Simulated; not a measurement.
# How long does HSE06 take for Hf31GaHO64?

The system is a supercell of composition Hf31GaHO64. A run at the HSE06 level (97 atoms, 1×1×1 k mesh) finished in 22 s, on one NVIDIA H100 GPU and 4 threads of an AMD EPYC 7R13 (Zen 3), building on an earlier run. Every run below took under a minute.

Cell: 97 atoms, edges of 10.589, 11.438 and 10.203 Å, angles of 90°, 90° and 62.4°, 11.29 Å³ per atom. Single points with forces, run with an electronic-structure code. Settings: no spin polarisation. Hardware for each run: one NVIDIA H100 GPU and 4 threads of an AMD EPYC 7R13 (Zen 3).
- PBE (plane waves to 420 eV with PAW (an earlier set); 2×2×2 shifted mesh; started from an earlier run; also populations and analysis of states): 14 s; gap 4.46 eV, largest force 0.050 eV/Å
- r²SCAN (plane waves to 500 eV with PAW (an earlier set); 1×1×1 mesh): 6.0 s; gap 4.91 eV, largest force 0.498 eV/Å
- HSE06 (plane waves to 420 eV with PAW (an earlier set); 1×1×1 mesh; started from an earlier run; also populations and analysis of states): 22 s; gap 6.06 eV, largest force 0.650 eV/Å

No ratio to PBE is drawn for r²SCAN or HSE06, since the runs differ in settings.

Times are wall-clock times, each measured once on a shared host, where other jobs can slow it. Other jobs may have used the GPU too. The times of the program are those of a development build of December 2026. Gaps lie between the cell's highest filled and lowest empty level on the k mesh. Results belong to these settings; their convergence is not shown here.
